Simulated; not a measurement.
# Timings for NbW17S36: PBE, HSE06 and more

The system is a supercell of composition NbW17S36. A run at the HSE06 level (54 atoms, 1×1×1 shifted k mesh) took 74 s, on one NVIDIA H100 GPU and 2 threads of an AMD EPYC 7R13 (Zen 3), building on an earlier run.

Cell: 54 atoms, edges of 9.381, 9.381 and 12.165 Å, angles of 90°, 90° and 120°, 17.17 Å³ per atom. Single points with forces, computed with an electronic-structure code. Settings: a 1×1×1 shifted k mesh; spin-polarised; total moment held. Each one ran with one NVIDIA H100 GPU and 2 threads of an AMD EPYC 7R13 (Zen 3).

| Method | Basis | Gap (eV) | Largest force (eV/Å) | Net moment (μB) | Wall time | Notes |
| --- | --- | --- | --- | --- | --- | --- |
| PBE | PAW (an earlier set), 550 eV | 0.07 | 0.023 | 1.00 | 4.7 s |  |
| r²SCAN | PAW (an earlier set), 500 eV | 0.12 | 0.302 | 1.00 | 13 s |  |
| HSE06 | PAW (an earlier set), 420 eV | – | 0.539 | – | 74 s | started from an earlier run; also populations, field gradients and analysis of states |

No ratio to PBE is drawn for r²SCAN or HSE06, since the runs differ in settings. At one k point in this cell, the results of HSE06 may be off.

Times are wall-clock times, each measured once on a host shared with other jobs, which makes it rough. Other jobs may have used the GPU too. The times of the program are those of a development build of December 2026. With spin, its times can include a search for a lower state. Gaps lie between the cell's highest filled and lowest empty level on the k mesh. The 1×1×1 mesh is coarse, and a denser one would cost more. Results belong to these settings; their convergence is not shown here.
